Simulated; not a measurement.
# What MP2 and CCSD(T) cost for BSnSiH6

BSnSiH6 has 9 atoms, and is taken here as neutral and with spin multiplicity 2. A run at the CCSD(T)/def2-SVP level (88 basis functions) needed 18 s, on 2 threads of an Arm Neoverse V2. Every run below took under a minute.

Neighbour distances include: Sn–Si 2.63 Å, B–Si 2.35 Å, Sn–H 1.78 to 2.07 Å, Si–H 1.51 to 1.65 Å. Single points, computed with an electronic-structure code. Settings: unrestricted; core potential. Hardware for each run: 2 threads of an Arm Neoverse V2.

| Method | Basis | Energy (hartree) | Correlation energy (hartree) | Wall time | Notes |
| --- | --- | --- | --- | --- | --- |
| MP2 | def2-TZVPP (207 functions) | −530.94962 | −0.57110 | 9.6 s | 10 frozen orbitals |
| CCSD(T) | def2-SVP (88 functions) | −530.61521 | −0.37552 | 18 s | 10 frozen orbitals |

No cost ratio is given, since the runs differ in settings.

The CCSD(T)/def2-SVP run was launched with `dft run input.yaml --threads 2 --pin off --max-ram 4350MiB --events-out events.jsonl --progress --plain --runs-dir runs`.

Each time is the wall time of a single run on a host shared with other jobs, which makes it rough. The program was a development build of December 2026, and later builds may differ in speed. Unless noted, its times include a search for a lower state from other starts. The results hold for the settings shown, and need not be converged.
